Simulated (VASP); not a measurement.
# How long does r²SCAN take for Ca2HO2?

The system is a slab of composition Ca2HO2. A run at the r²SCAN level (5 atoms, 5×5×1 k mesh) took 2.9 min in VASP, with 1 MPI rank on an Intel Xeon 6975P-C (Granite Rapids).

Cell: 5 atoms, edges of 3.416, 3.416 and 19.792 Å, angles of 90°, 90° and 120°. Single point with forces, stress and populations, run with VASP 6.6.1. Settings: plane waves to 520 eV with PAW (Ca_sv, H, O); a 9×9×1 k mesh; spin-polarised. PBE took 16 min with 1 MPI rank on an AMD EPYC (Zen 5). Result: no gap, largest force 2.645 eV/Å, net moment 0.34 μB.

The forces show that the atoms are well away from equilibrium.

Another structure of this composition: 5 atoms, edges of 3.403, 3.403 and 19.168 Å, angles of 90°, 90° and 60°. Single point with forces, stress and fields on a grid, computed with VASP 6.6.1. Settings: plane waves to 580 eV with PAW (Ca_sv, H, O); a 5×5×1 k mesh; no spin polarisation. r²SCAN took 2.9 min with 1 MPI rank on an Intel Xeon 6975P-C (Granite Rapids). Result: no gap, largest force 4.151 eV/Å.

The forces show that the atoms are well away from equilibrium. The time of r²SCAN includes a first step with PBE, which took 48 s.

Each step of the r²SCAN run was launched with `mpirun -np 1 vasp_std > vasp.out`.

Each time is the wall time of a single run on a shared host, where other jobs can slow it. The results hold for the settings shown, and need not be converged.
